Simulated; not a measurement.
# The cost of calculations on Cs7Ca8SiF23

The system is a supercell of composition Cs7Ca8SiF23. A run at the HSE06 level (39 atoms, 1×1×1 shifted k mesh) needed 75 s, on 8 threads of an Intel Xeon Platinum 8488C (Sapphire Rapids). Every run below took under five minutes.

Cell: 39 atoms, edges of 8.989 Å, angles of 90°, 18.62 Å³ per atom. Single point with forces, populations and analysis of states, computed with an electronic-structure code. Settings: plane waves to 420 eV with PAW; a 1×1×1 shifted k mesh; no spin polarisation; symmetry off. HSE06 took 75 s on 8 threads of an Intel Xeon Platinum 8488C (Sapphire Rapids). Result: gap 2.38 eV, largest force 0.074 eV/Å.

Starting cell: 39 atoms, edges of 8.989 Å, angles of 90°, 18.62 Å³ per atom. Its atoms' positions may differ from those above. Relaxation of the atoms, run with an electronic-structure code. Further output: populations. Settings: plane waves to 420 eV with PAW; a 1×1×1 shifted k mesh; no spin polarisation; symmetry off. PBEsol took 43 s on 8 threads of an Intel Xeon Platinum 8259CL (Cascade Lake). Result: gap 1.66 eV.

The HSE06 run was launched with `dft run in.yaml --threads 8 --pin off --max-ram 13300MiB --runs-dir r --events-out ev --progress --plain`.

Times are wall-clock times, each measured once on a shared host, where other jobs can slow it. The times of the program are those of a development build of December 2026. Gaps lie between the cell's highest filled and lowest empty level on the k mesh. The 1×1×1 mesh is coarse, and a denser one would cost more. The results hold for the settings shown, and need not be converged.
